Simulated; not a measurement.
# The cost of calculations on Al2H4O

Al2H4O has 7 atoms, and is taken here as neutral and with spin multiplicity 1. A run at the CCSD(T)/def2-TZVPP level (171 basis functions) needed 18 s, on 2 threads of an Arm Neoverse V1. Every run below took under a minute.

Neighbour distances: Al–O 1.74 to 2.11 Å, Al–H 1.57 to 1.68 Å, O–H 0.96 Å. Single points, run with an electronic-structure code. Settings: def2-TZVPP (171 functions). Each one ran with 2 threads of an Arm Neoverse V1.

| Method | Energy (hartree) | Correlation energy (hartree) | HOMO–LUMO gap (eV) | Wall time | Notes |
| --- | --- | --- | --- | --- | --- |
| PBE-D4 | −562.17341 | – | – | 1.9 s |  |
| r²SCAN-D4 | −562.43525 | – | – | 3.5 s |  |
| B3LYP-D4 | −562.59656 | – | – | 2.2 s |  |
| PBE0-D4 | −562.22030 | – | 2.95 | 2.2 s |  |
| ωB97M-V | −562.47178 | – | – | 7.5 s |  |
| CCSD(T) | −561.53313 | −0.44947 | – | 18 s | 11 frozen orbitals |

With matching settings and hardware, r²SCAN-D4 took about 1.8 times as long as PBE-D4, ωB97M-V about 4.0 times and CCSD(T) about 9.5 times.

The CCSD(T) run was launched with `dft run in.yaml --threads 2 --pin off --events-out ev --progress --plain --max-ram 4352MiB`.

Each time is the wall time of a single run on a shared host, where other jobs can slow it. The times of the program are those of a development build of December 2026. Unless noted, its times include a search for a lower state from other starts. Results belong to these settings; their convergence is not shown here.
